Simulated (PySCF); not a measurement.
# C3H11GaO: results and run times by method

C3H11GaO has 16 atoms, and is taken here as neutral and with spin multiplicity 1. A run at the CCSD(T)/def2-SVP level (143 basis functions) took 3.0 min in PySCF, on 4 threads of an Intel Xeon Platinum 8259CL (Cascade Lake). Every run below took under five minutes.

Neighbour distances include: Ga–O 2.01 Å, Ga–C 1.96 to 2.22 Å, Ga–H 1.86 Å, O–H 0.96 Å. Single points, computed with PySCF 2.14.0. Settings: density fitting. Hardware for each run: 4 threads of an Intel Xeon Platinum 8259CL (Cascade Lake).
- PBE-QIDH (def2-TZVPP, 326 functions; 13 frozen orbitals): 29 s; energy −2120.24274 hartree
- MP2 (def2-TZVPP, 326 functions; 13 frozen orbitals): 8.7 s; energy −2119.22739 hartree, correlation energy −1.06620 hartree
- CCSD(T) (def2-SVP, 143 functions; 13 frozen orbitals): 3.0 min; energy −2118.64270 hartree, correlation energy −0.95980 hartree

At the same numerical settings on the same kind of machine, MP2/def2-TZVPP took about 0.30 times as long as PBE-QIDH/def2-TZVPP. A ratio under one can come from fewer iterations or a quieter host. No ratio to PBE-QIDH/def2-TZVPP is drawn for CCSD(T)/def2-SVP, since the runs differ in settings.

Neighbour distances include: Ga–O 2.01 Å, Ga–C 1.96 to 2.22 Å, Ga–H 1.86 Å, O–H 0.96 Å. The geometry comes from a search for a transition state. Single points, computed with PySCF 2.14.0. Settings: def2-TZVPP (326 functions); density fitting. Each run used 2 threads of an AMD EPYC 7R43 (Zen 3).
- PBE-D4: 34 s; energy −2120.54957 hartree, HOMO–LUMO gap 5.66 eV, dipole 1.15 D
- r²SCAN-D4: 62 s; energy −2120.97008 hartree, HOMO–LUMO gap 6.50 eV, dipole 1.19 D
- PBE0-D4: 24 s; energy −2120.61104 hartree, HOMO–LUMO gap 7.76 eV, dipole 1.21 D

With matching settings and hardware, r²SCAN-D4 took about 1.8 times as long as PBE-D4, and PBE0-D4 about 0.71 times. A ratio under one can come from fewer iterations or a quieter host.

The CCSD(T)/def2-SVP run was launched with `python input.py`.

Each time is the wall time of a single run on a host shared with other jobs, which makes it rough. Results belong to these settings; their convergence is not shown here.
